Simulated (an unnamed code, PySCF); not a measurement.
# C4H7BSi: results and run times by method

C4H7BSi (SMILES BC1=C[SiH2]C=C1) has 13 atoms, and is taken here as neutral and with spin multiplicity 1. A run at the MP2/def2-TZVPP level (295 basis functions) needed 7.2 s in the unnamed code, on 2 threads of an Intel Xeon 6975P-C (Granite Rapids).

Neighbour distances include: Si–C 1.87 to 1.88 Å, C–C 1.35 to 1.49 Å, B–C 1.55 Å, Si–H 1.50 Å. Single points, run with the unnamed code. Each run used 2 threads of an Intel Xeon 6975P-C (Granite Rapids).
- MP2 (def2-TZVPP, 295 functions; 10 frozen orbitals): 7.2 s; energy −470.03107 hartree, correlation energy −0.84502 hartree
- CCSD(T) (def2-SVP, 123 functions; 10 frozen orbitals): 7.5 s; energy −469.67344 hartree, correlation energy −0.78641 hartree

No cost ratio is given, since the runs differ in settings.

Neighbour distances include: Si–C 1.87 to 1.88 Å, C–C 1.35 to 1.49 Å, B–C 1.55 Å, Si–H 1.50 Å. NMR calculation, run with PySCF 2.14.0 (with in-house routines). Settings: pcSseg-2 (321 functions); density fitting; B3LYP. Result: mean C shielding 10.4 ppm, mean H shielding 24.97 ppm, HOMO–LUMO gap 4.12 eV.

Another geometry was used too. Neighbour distances include: Si–C 1.88 to 1.89 Å, C–C 1.34 to 1.47 Å, B–C 1.54 Å, Si–H 1.46 Å. Single point, computed with the unnamed code. Settings: def2-SVP (123 functions); no search from other starts. r²SCAN-D4 took 1.2 s on 2 threads of an Intel Xeon 6975P-C (Granite Rapids). Result: energy −470.54513 hartree, HOMO–LUMO gap 2.91 eV.

The MP2/def2-TZVPP run was launched with `dft run input.yaml --threads 2 --pin off --max-ram 5220MiB --events-out events.jsonl --progress --plain --runs-dir runs`.

Each time is the wall time of a single run on a host shared with other jobs, which makes it rough. The times of the unnamed code are those of a development build of December 2026. Unless noted, its times include a search for a lower state from other starts. Results belong to these settings; their convergence is not shown here.
